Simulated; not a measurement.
# The cost of calculations on CH7GaN2O

CH7GaN2O has 12 atoms, and is taken here as neutral and with spin multiplicity 1. A run at the r²SCAN-D4/def2-SVP level (123 basis functions) needed 2.7 s, on 2 threads of an Arm Neoverse V1.

Neighbour distances include: Ga–O 2.10 Å, Ga–N 1.99 to 2.26 Å, Ga–C 2.37 Å, C–O 1.25 Å. Single points, computed with an electronic-structure code. Each one ran with 2 threads of an Arm Neoverse V1.

| Method | Basis | Energy (hartree) | HOMO–LUMO gap (eV) | Wall time | Notes |
| --- | --- | --- | --- | --- | --- |
| r²SCAN-D4 | def2-SVP (123 functions) | −2151.39690 | 6.25 | 2.7 s | no search from other starts |
| HF | STO-3G (45 functions) | −2123.69389 | – | 0.28 s |  |

No ratio is drawn from the two times, since the runs differ in settings.

The r²SCAN-D4/def2-SVP run was launched with `dft run input.yaml --threads 2 --pin off --max-ram 5220MiB --events-out events.jsonl --progress --plain --runs-dir runs`.

Each time is the wall time of a single run on a host shared with other jobs, which makes it rough. The times of the program are those of a development build of December 2026. Unless noted, its times include a search for a lower state from other starts. Results belong to these settings; their convergence is not shown here.
